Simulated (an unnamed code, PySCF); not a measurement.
# The cost of calculations on CH11OPSi3

CH11OPSi3 (SMILES C[SiH](O[SiH3])P[SiH3]) has 17 atoms, and is taken here as neutral and with spin multiplicity 1. A run at the CCSD(T)/def2-SVP level (155 basis functions) finished in 27 s in the unnamed code, on 4 threads of an Arm Neoverse V1.

Neighbour distances include: Si–P 2.26 to 2.27 Å, Si–O 1.66 to 1.67 Å, Si–C 1.86 Å, P–H 1.43 Å. Single points, run with the unnamed code. Each run used 4 threads of an Arm Neoverse V1.
- PBE0 (def2-SVPD, 227 functions; also forces): 9.0 s; energy −1328.78869 hartree, HOMO–LUMO gap 7.01 eV, dipole 0.60 D
- MP2 (def2-TZVPP, 384 functions; 22 frozen orbitals): 13 s; energy −1327.83247 hartree, correlation energy −0.94826 hartree
- CCSD(T) (def2-SVP, 155 functions; 22 frozen orbitals): 27 s; energy −1327.17335 hartree, correlation energy −0.86407 hartree

No ratio to PBE0/def2-SVPD is drawn for MP2/def2-TZVPP or CCSD(T)/def2-SVP, since the runs differ in settings.

Another geometry was used too. Neighbour distances include: Si–P 2.22 to 2.24 Å, Si–O 1.62 Å, Si–C 1.90 Å, P–H 1.38 Å. NMR calculations, computed with PySCF 2.14.0 (with in-house routines). Settings: density fitting. Each one ran with 1 thread of an Arm Neoverse V2.
- PBE (MINI, 57 functions; also field gradients): mean C shielding 215.4 ppm, mean H shielding 28.86 ppm, HOMO–LUMO gap 5.53 eV
- PBE0 (ANO-RCC-VDZP, 155 functions; also fields on a grid): mean C shielding 187.2 ppm, mean H shielding 28.53 ppm, HOMO–LUMO gap 7.11 eV

Another geometry was used too. Neighbour distances include: Si–P 2.23 to 2.24 Å, Si–O 1.62 Å, Si–C 1.90 Å, P–H 1.38 Å. Single point, computed with the unnamed code. Settings: def2-SVP (155 functions); no search from other starts. r²SCAN-D4 took 2.4 s on 4 threads of an Arm Neoverse V1. Result: energy −1329.22937 hartree.

The CCSD(T)/def2-SVP run was launched with `dft run input.yaml --threads 4 --pin off --max-ram 7830MiB --events-out events.jsonl --progress --plain --runs-dir runs`.

Times are wall-clock times, each measured once on a host shared with other jobs, which makes it rough. The unnamed code was a development build of December 2026, and later builds may differ in speed. Unless noted, its times include a search for a lower state from other starts. The results hold for the settings shown, and need not be converged.
